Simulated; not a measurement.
# C5H7FO at 2 levels of theory: results, times and hardware

C5H7FO (SMILES FC1C2COCC12) has 14 atoms, and is taken here as neutral and with spin multiplicity 1. A run at the r²SCAN-D4/def2-SVP level (133 basis functions) finished in 0.56 s, on 4 threads of an AMD EPYC 9R45 (Zen 5).

Neighbour distances: C–F 1.36 Å, C–O 1.42 Å, C–C 1.50 to 1.52 Å, C–H 1.08 to 1.10 Å. Single points, computed with an electronic-structure code. Hardware for each run: 4 threads of an AMD EPYC 9R45 (Zen 5).

| Method | Basis | Energy (hartree) | Wall time | Notes |
| --- | --- | --- | --- | --- |
| r²SCAN-D4 | def2-SVP (133 functions) | −369.28080 | 0.56 s | no search from other starts |
| HF | STO-3G (42 functions) | −362.96059 | 0.10 s |  |

No cost ratio is given, since the runs differ in settings.

The r²SCAN-D4/def2-SVP run was launched with `dft run input.yaml --threads 4 --pin off --max-ram 7830MiB --events-out events.jsonl --progress --plain --runs-dir runs`.

Each time is the wall time of a single run on a host shared with other jobs, which makes it rough. The times of the program are those of a development build of December 2026. Unless noted, its times include a search for a lower state from other starts. The results hold for the settings shown, and need not be converged.
